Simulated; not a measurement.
How long does PBE0 take for Si32H38?

Si32H38 has 70 atoms, and is taken here as neutral and with spin multiplicity 3, which need not be its ground state. A run at the PBE0-D4/def2-TZVP level (1412 basis functions) needed 51 s, on one NVIDIA H100 GPU and 11 threads of an AMD EPYC 7R13 (Zen 3). Every run below took under a minute.

Neighbour distances: Si–Si 2.35 to 2.37 Å, Si–H 1.51 Å. Single points, computed with an electronic-structure code. Settings: def2-TZVP (1412 functions); unrestricted; no search from other starts; density fitting. Hardware for each run: one NVIDIA H100 GPU and 11 threads of an AMD EPYC 7R13 (Zen 3).

Method   Energy (hartree)  Wall time  Notes
PBE-D4   −9282.68003       26 s       started from an earlier run
PBE0-D4  −9283.56569       51 s

No ratio is drawn from the two times, since the runs differ in settings.

The PBE0-D4 run was launched with:
    dft run in.yaml --threads 11 --pin off --events-out ev --progress --plain --max-ram 110592MiB --backend cuda --devices 0, --max-vram 75GiB

Times are wall-clock times, each measured once on a host shared with other jobs, which makes it rough. The times of the program are those of a development build of December 2026. Results belong to these settings; their convergence is not shown here.
